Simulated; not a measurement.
# Timings for Ag4Se: PBE, RPA@PBE and more

Ag4Se has 5 atoms, and is taken here with a charge of −1 and with spin multiplicity 2. A run at the RPA@PBE/def2-TZVPD level (217 basis functions) needed 42 s, on 4 threads of an Arm Neoverse N1, building on an earlier run.

Neighbour distances: Ag–Ag 2.73 to 2.95 Å, Ag–Se 2.65 to 2.67 Å. Single points, computed with an electronic-structure code. Settings: def2-TZVPD (217 functions); unrestricted; no search from other starts; core potential; started from an earlier run. Hardware for each run: 4 threads of an Arm Neoverse N1.

| Method | Energy (hartree) | Correlation energy (hartree) | Wall time | Notes |
| --- | --- | --- | --- | --- |
| PBE-D4 | −2989.42504 | – | 18 s | also forces |
| revPBE-D4 | −2989.76561 | – | 19 s |  |
| r²SCAN-D4 | −2989.90723 | – | 97 s |  |
| B3LYP-D4 | −2989.96951 | – | 31 s |  |
| PBE0-D4 | −2989.40620 | – | 46 s |  |
| r²SCANh-D4 | −2989.83325 | – | 91 s |  |
| MP2 | −2986.67228 | −2.24615 | 36 s | 9 frozen orbitals |
| RPA@PBE | −2987.27227 | −2.98310 | 42 s | 9 frozen orbitals |

No ratio to PBE-D4 is drawn for the higher levels, since the runs differ in settings. The highest filled level lies above zero in at least one run, where the extra charge is then held only by the finite basis. ⟨S²⟩ of the unrestricted determinant reaches 1.13, against 0.75 for a pure spin state.

The RPA@PBE run was launched with `dft run in.yaml --threads 4 --pin off --events-out ev --progress --plain --max-ram 4787MiB`.

Times are wall-clock times, each measured once on a host shared with other jobs, which makes it rough. The program was a development build of December 2026, and later builds may differ in speed. Results belong to these settings; their convergence is not shown here.
